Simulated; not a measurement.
# SiH5S2: results and run times by method

SiH5S2 has 8 atoms, and is taken here with a charge of +1 and with spin multiplicity 1. A run at the CCSD(T)/def2-TZVPP level (196 basis functions) needed 36 s, on 2 threads of an Arm Neoverse V2.

Neighbour distances: Si–S 2.15 Å, S–H 1.35 to 1.37 Å, Si–H 1.52 Å. No bond of normal length joins SiH2S and H3S, which come within 3.05 Å. Single points, computed with an electronic-structure code. Settings: def2-TZVPP (196 functions). Each run used 2 threads of an Arm Neoverse V2.
- PBE-D4: 1.6 s; energy −1088.09723 hartree
- r²SCAN-D4: 3.9 s; energy −1088.50104 hartree
- B3LYP-D4: 2.4 s; energy −1088.65967 hartree
- PBE0-D4: 2.6 s; energy −1088.18750 hartree, HOMO–LUMO gap 4.31 eV
- ωB97M-V: 8.0 s; energy −1088.50863 hartree
- CCSD(T) (15 frozen orbitals): 36 s; energy −1087.19202 hartree, correlation energy −0.56050 hartree

At the same numerical settings on the same kind of machine, r²SCAN-D4 took about 2.4 times as long as PBE-D4, ωB97M-V about 5.0 times and CCSD(T) about 23 times.

The CCSD(T) run was launched with `dft run in.yaml --threads 2 --pin off --events-out ev --progress --plain --max-ram 4352MiB`.

Times are wall-clock times, each measured once on a host shared with other jobs, which makes it rough. The times of the program are those of a development build of December 2026. Unless noted, its times include a search for a lower state from other starts. The results hold for the settings shown, and need not be converged.
